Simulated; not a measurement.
# Timings for GaSiH3OCl2: HF and r²SCAN

GaSiH3OCl2 has 8 atoms, and is taken here as neutral and with spin multiplicity 1. A run at the r²SCAN-D4/def2-SVP level (115 basis functions) needed 3.3 s, on 2 threads of an Arm Neoverse V1. Every run below took under ten seconds.

Neighbour distances: Ga–O 1.75 Å, Si–Cl 2.02 Å, Si–H 1.46 Å, O–H 0.95 Å. No bond of normal length joins SiH2Cl2 and GaHO, which come within 3.15 Å. Single points, computed with an electronic-structure code. Hardware for each run: 2 threads of an Arm Neoverse V1.

| Method | Basis | Energy (hartree) | HOMO–LUMO gap (eV) | Wall time | Notes |
| --- | --- | --- | --- | --- | --- |
| r²SCAN-D4 | def2-SVP (115 functions) | −3211.07492 | 4.79 | 3.3 s | no search from other starts |
| HF | STO-3G (53 functions) | −3171.28062 | – | 2.0 s |  |

No ratio is drawn from the two times, since the runs differ in settings.

The r²SCAN-D4/def2-SVP run was launched with `dft run input.yaml --threads 2 --pin off --max-ram 5220MiB --events-out events.jsonl --progress --plain --runs-dir runs`.

Each time is the wall time of a single run on a host shared with other jobs, which makes it rough. The times of the program are those of a development build of December 2026. Unless noted, its times include a search for a lower state from other starts. Results belong to these settings; their convergence is not shown here.
